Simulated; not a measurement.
The cost of calculations on BSiNH4

BSiNH4 has 7 atoms, and is taken here as neutral and with spin multiplicity 1. A run at the CCSD(T)/def2-TZVPP level (160 basis functions) took 11 s, on 2 threads of an Arm Neoverse V2. Every run below took under a minute.

Neighbour distances include: Si–N 1.75 Å, B–N 1.41 Å, Si–H 1.54 Å, N–H 1.01 Å. Single points, run with an electronic-structure code. Settings: def2-TZVPP (160 functions). Hardware for each run: 2 threads of an Arm Neoverse V2.

Method     Energy (hartree)  Correlation energy (hartree)  HOMO–LUMO gap (eV)  Wall time  Notes
PBE-D4     −371.27233        –                             –                   1.1 s
r²SCAN-D4  −371.45267        –                             –                   2.0 s
B3LYP-D4   −371.57577        –                             –                   1.4 s
PBE0-D4    −371.31010        –                             4.39                1.4 s
ωB97M-V    −371.47915        –                             –                   4.5 s
CCSD(T)    −370.91178        −0.46934                      –                   11 s       7 frozen orbitals

On like hardware and at like settings, r²SCAN-D4 took about 1.9 times as long as PBE-D4, ωB97M-V about 4.3 times and CCSD(T) about 10 times.

The CCSD(T) run was launched with:
    dft run in.yaml --threads 2 --pin off --events-out ev --progress --plain --max-ram 4352MiB

Each time is the wall time of a single run on a shared host, where other jobs can slow it. The program was a development build of December 2026, and later builds may differ in speed. Unless noted, its times include a search for a lower state from other starts. Results belong to these settings; their convergence is not shown here.
